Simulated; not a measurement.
# GeSiHF at 2 levels of theory: results, times and hardware

GeSiHF (SMILES F[Si]#[GeH]) has 4 atoms, and is taken here as neutral and with spin multiplicity 1. A run at the r²SCAN-D4/def2-SVP level (69 basis functions) took 0.99 s, on 2 threads of an Intel Xeon Platinum 8375C (Ice Lake). Every run below took under ten seconds.

Neighbour distances: Ge–Si 2.44 Å, Si–F 1.70 Å, Ge–H 1.66 Å. Single points, run with an electronic-structure code. Each run used 2 threads of an Intel Xeon Platinum 8375C (Ice Lake).
- r²SCAN-D4 (def2-SVP, 69 functions; no search from other starts): 0.99 s; energy −2466.38389 hartree, HOMO–LUMO gap 0.94 eV
- HF (STO-3G, 33 functions): 0.22 s; energy −2435.85384 hartree

No cost ratio is given, since the runs differ in settings.

The r²SCAN-D4/def2-SVP run was launched with `dft run input.yaml --threads 2 --pin off --max-ram 4350MiB --events-out events.jsonl --progress --plain --runs-dir runs`.

Each time is the wall time of a single run on a shared host, where other jobs can slow it. The times of the program are those of a development build of December 2026. Unless noted, its times include a search for a lower state from other starts. Results belong to these settings; their convergence is not shown here.
